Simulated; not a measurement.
# Zr2Si2 at 12 levels of theory: results, times and hardware

Zr2Si2 has 4 atoms, and is taken here as neutral and with spin multiplicity 1. A run at the CCSD(T)/def2-TZVPP level (196 basis functions) took 3.1 min, on 2 threads of an Arm Neoverse V1, building on an earlier run. Every run below took under five minutes.

Neighbour distances: Zr–Zr 2.82 Å, Zr–Si 2.52 Å, Si–Si 2.67 Å. Single points, computed with an electronic-structure code. Settings: no search from other starts; core potential. Each one ran with 2 threads of an Arm Neoverse V1.

| Method | Basis | Energy (hartree) | Correlation energy (hartree) | HOMO–LUMO gap (eV) | Dipole (D) | Wall time | Notes |
| --- | --- | --- | --- | --- | --- | --- | --- |
| LDA | def2-TZVP (154 functions) | −670.50613 | – | 0.61 | – | 1.9 s | started from an earlier run |
| PBE-D4 | def2-TZVP (154 functions) | −672.75217 | – | 0.67 | – | 3.7 s | started from an earlier run |
| B97M-V | def2-TZVP (154 functions) | −672.85954 | – | 0.85 | – | 15 s | started from an earlier run |
| r²SCAN-D4 | def2-TZVP (154 functions) | −672.97166 | – | 0.89 | 5.55 | 9.5 s | started from an earlier run; also forces |
| HF | def2-SVP (98 functions) | −670.48382 | – | – | 6.62 | 1.2 s | also forces |
| BHLYP-D4 | def2-TZVP (154 functions) | −672.75488 | – | 3.57 | – | 8.5 s | started from an earlier run |
| CAM-B3LYP-D4 | def2-TZVP (154 functions) | −672.84760 | – | 4.11 | – | 10 s | started from an earlier run |
| ωB97M-V | def2-TZVP (154 functions) | −672.72897 | – | 5.55 | – | 68 s | started from an earlier run |
| PBE-QIDH | def2-TZVP (154 functions) | −672.40623 | – | – | – | 12 s | 10 frozen orbitals; started from an earlier run |
| MP2 | def2-TZVP (154 functions) | −671.66839 | −0.95835 | – | – | 4.3 s | 10 frozen orbitals; started from an earlier run |
| RPA@PBE | def2-TZVP (154 functions) | −671.97053 | −1.33210 | – | – | 19 s | 10 frozen orbitals; started from an earlier run |
| CCSD(T) | def2-TZVPP (196 functions) | −671.76842 | −1.05616 | – | – | 3.1 min | 10 frozen orbitals; started from an earlier run |

No ratio to PBE-D4/def2-TZVP is drawn for the higher levels, because of different settings or a start from an earlier run. The T1 diagnostic reaches 0.060, so coupled cluster is less dependable here than usual.

The CCSD(T)/def2-TZVPP run was launched with `dft run in.yaml --threads 2 --pin off --events-out ev --progress --plain --max-ram 4352MiB`.

Each time is the wall time of a single run on a shared host, where other jobs can slow it. The times of the program are those of a development build of December 2026. The results hold for the settings shown, and need not be converged.
